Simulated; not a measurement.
# C4H8BNSi: results and run times by method

C4H8BNSi (SMILES NC1=CB([SiH3])C=C1) has 15 atoms, and is taken here as neutral and with spin multiplicity 1. A run at the r²SCAN-D4/def2-SVP level (142 basis functions) finished in 1.7 s, on 2 threads of an Intel Xeon 6975P-C (Granite Rapids). Every run below took under ten seconds.

Neighbour distances include: B–Si 1.95 Å, C–N 1.35 Å, C–C 1.33 to 1.49 Å, B–C 1.52 to 1.61 Å. Single points, computed with an electronic-structure code. Each run used 2 threads of an Intel Xeon 6975P-C (Granite Rapids).
- r²SCAN-D4 (def2-SVP, 142 functions; no search from other starts): 1.7 s; energy −525.84852 hartree, HOMO–LUMO gap 1.85 eV
- HF (STO-3G, 47 functions): 0.32 s; energy −517.92094 hartree

No cost ratio is given, since the runs differ in settings.

The r²SCAN-D4/def2-SVP run was launched with `dft run input.yaml --threads 2 --pin off --max-ram 5220MiB --events-out events.jsonl --progress --plain --runs-dir runs`.

Each time is the wall time of a single run on a shared host, where other jobs can slow it. The program was a development build of December 2026, and later builds may differ in speed. Unless noted, its times include a search for a lower state from other starts. Results belong to these settings; their convergence is not shown here.
